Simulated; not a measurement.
# Sr8Zr8NO24 at 2 levels of theory: results, times and hardware

The system is a supercell of composition Sr8Zr8NO24. A run at the HSE06 level (41 atoms, 1×1×1 shifted k mesh) took 74 s, on 8 threads of an AMD EPYC 9R45 (Zen 5).

Starting cell: 41 atoms, edges of 8.260 Å, angles of 90°, 13.75 Å³ per atom. Relaxation of the atoms, run with an electronic-structure code. Further output: populations. Settings: plane waves to 420 eV with PAW; a 1×1×1 shifted k mesh; spin-polarised; symmetry off. PBEsol took 86 s on 8 threads of an Intel Xeon 6975P-C (Granite Rapids). Result: gap 0.88 eV, net moment 1.00 μB.

Cell: 41 atoms, edges of 8.260 Å, angles of 90°, 13.75 Å³ per atom. Its atoms' positions may differ from those above. Single point with forces, populations, fields on a grid and analysis of states, run with an electronic-structure code. Settings: plane waves to 420 eV with PAW; a 1×1×1 shifted k mesh; spin-polarised; symmetry off. HSE06 took 74 s on 8 threads of an AMD EPYC 9R45 (Zen 5). Result: gap 2.84 eV, largest force 0.443 eV/Å, net moment 1.00 μB.

The HSE06 run was launched with `dft run in.yaml --threads 8 --pin off --max-ram 13300MiB --runs-dir r --events-out ev --progress --plain`.

Times are wall-clock times, each measured once on a host shared with other jobs, which makes it rough. The times of the program are those of a development build of December 2026. With spin, its times can include a search for a lower state. Gaps lie between the cell's highest filled and lowest empty level on the k mesh. The 1×1×1 mesh is coarse, and a denser one would cost more. Results belong to these settings; their convergence is not shown here.
